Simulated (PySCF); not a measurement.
# The cost of calculations on C2H3F2In

C2H3F2In (SMILES C=[CH][In]([F])[F]) has 8 atoms, and is taken here as neutral and with spin multiplicity 1. A run at the MP2/def2-SVP level (97 basis functions) needed 39 s in PySCF, on 1 thread of an Intel Xeon at 2.5 GHz (Skylake/Cascade Lake). Every run below took under five minutes.

Neighbour distances: In–F 1.94 Å, In–C 2.10 Å, C–C 1.33 Å, C–H 1.09 Å. Single points with forces, run with PySCF 2.14.0. Each run used 1 thread of an Intel Xeon at 2.5 GHz (Skylake/Cascade Lake).

| Method | Basis | Energy (hartree) | Correlation energy (hartree) | HOMO–LUMO gap (eV) | Dipole (D) | Wall time | Notes |
| --- | --- | --- | --- | --- | --- | --- | --- |
| SVWN5 | 3-21G (73 functions) | −5986.12771 | – | 4.57 | 3.51 | 24 s |  |
| r²SCAN | STO-3G (50 functions) | −5958.80737 | – | 3.82 | 0.53 | 44 s |  |
| HF | def2-SVP (97 functions) | −465.36524 | – | 12.57 | 4.94 | 23 s | core potential |
| B3LYP | STO-3G (50 functions) | −5958.68365 | – | 5.52 | 0.62 | 38 s |  |
| PBE0 | def2-SVP (97 functions) | −467.34434 | – | 7.24 | 4.56 | 71 s | core potential |
| MP2 | def2-SVP (97 functions) | −466.08790 | −0.72266 | – | – | 39 s | 8 frozen orbitals; core potential |

At the same numerical settings on the same kind of machine, B3LYP/STO-3G took about 0.86 times as long as r²SCAN/STO-3G. A ratio under one can come from fewer iterations or a quieter host. No ratio to r²SCAN/STO-3G is drawn for PBE0/def2-SVP or MP2/def2-SVP, since the runs differ in settings.

The MP2/def2-SVP run was launched with `OMP_NUM_THREADS=1 python input.py`.

Times are wall-clock times, each measured once on a shared host, where other jobs can slow it. The results hold for the settings shown, and need not be converged.
